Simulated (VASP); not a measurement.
LiH4O2Br at 2 levels of theory: results, times and hardware

The system is a periodic cell of composition LiH4O2Br. A run at the r²SCAN level (16 atoms, 5×4×4 k mesh) finished in 24 min in VASP, with 1 MPI rank on an AMD EPYC (Zen 5).

Cell: 16 atoms, space group P-1, edges of 5.300, 6.397 and 6.406 Å, angles of 63.7°, 82° and 65.6°, 11.06 Å³ per atom. Single points with forces, stress and field gradients, computed with VASP 6.6.1. Settings: a 5×4×4 k mesh; no spin polarisation. Each one ran with 1 MPI rank on an AMD EPYC (Zen 5).

Method  Basis                          Gap (eV)  Pressure (GPa)  Largest force (eV/Å)  Wall time
PBE     PAW (Br, H, Li_sv, O), 650 eV  4.50      0.9             0.093                 8.6 min
r²SCAN  PAW (Br, H, Li_sv, O), 520 eV  5.07      –               0.377                 24 min

No ratio is drawn from the two times, since the runs differ in settings. The time of r²SCAN includes a first step with PBE, which took 5.3 min.

Each step of the r²SCAN run was launched with:
    mpirun -np 1 vasp_std > vasp.out

Each time is the wall time of a single run on a shared host, where other jobs can slow it. Gaps are read on the k mesh, which can miss the band edges. Results belong to these settings; their convergence is not shown here.
